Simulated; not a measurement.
The cost of calculations on CH6AlFO

CH6AlFO has 10 atoms, and is taken here as neutral and with spin multiplicity 1. A geometry optimisation at the BHLYP/6-31G level (52 basis functions) finished in 29 s, on 1 thread of an Arm Neoverse V2. Every run below took under a minute.

Neighbour distances at the start include: Al–F 1.75 Å, C–O 1.43 Å, Al–H 1.58 Å, O–H 0.97 Å. No bond of normal length joins AlH2F and CH4O, which come within 2.18 Å. Geometry optimisation, run with an electronic-structure code. Settings: 6-31G (52 functions). BHLYP took 29 s on 1 thread of an Arm Neoverse V2. Result: energy −459.08938 hartree, dipole 5.91 D.

Neighbour distances at the start include: Al–F 1.74 Å, C–O 1.43 Å, Al–H 1.60 Å, O–H 0.98 Å. No bond of normal length joins AlH2F and CH4O, which come within 2.18 Å. Geometry optimisation, run with an electronic-structure code. Settings: 6-31G* (76 functions); unrestricted. PBE-D4 took 13 s on 2 threads of an Intel Xeon 6975P-C (Granite Rapids). Result: energy −458.87947 hartree, dipole 4.27 D.

The BHLYP/6-31G run was launched with:
    dft run input.yaml --threads 1 --pin off --max-ram 2048MiB --backend cpu --events-out ev --progress --plain --runs-dir out

Times are wall-clock times, each measured once on a shared host, where other jobs can slow it. The program was a development build of December 2026, and later builds may differ in speed. Unless noted, its times include a search for a lower state from other starts. The results hold for the settings shown, and need not be converged.
